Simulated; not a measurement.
# In3P2Cl3: results and run times by method

In3P2Cl3 has 8 atoms, and is taken here as neutral and with spin multiplicity 3, which need not be its ground state. A run at the PBE0-D4/def2-TZVP level (335 basis functions) finished in 19 s, on one NVIDIA H100 GPU and 2 threads of an AMD EPYC 7R13 (Zen 3).

Neighbour distances: In–Cl 2.65 to 2.98 Å, In–P 2.88 to 3.01 Å, P–P 1.96 Å. Single points, computed with an electronic-structure code. Settings: def2-TZVP (335 functions); unrestricted; no search from other starts; core potential. Each one ran with one NVIDIA H100 GPU and 2 threads of an AMD EPYC 7R13 (Zen 3).

| Method | Energy (hartree) | Wall time | Notes |
| --- | --- | --- | --- |
| PBE-D4 | −2633.17764 | 20 s | started from an earlier run |
| r²SCAN-D4 | −2634.09164 | 18 s | started from an earlier run |
| PBE0-D4 | −2633.31428 | 19 s |  |

No ratio to PBE-D4 is drawn for r²SCAN-D4 or PBE0-D4, because of different settings or a start from an earlier run.

The PBE0-D4 run was launched with `dft run in.yaml --threads 2 --pin off --events-out ev --progress --plain --max-ram 32768MiB --backend cuda --devices 0, --max-vram 18GiB`.

Times are wall-clock times, each measured once on a host shared with other jobs, which makes it rough. Other jobs may have used the GPU too. The program was a development build of December 2026, and later builds may differ in speed. The results hold for the settings shown, and need not be converged.
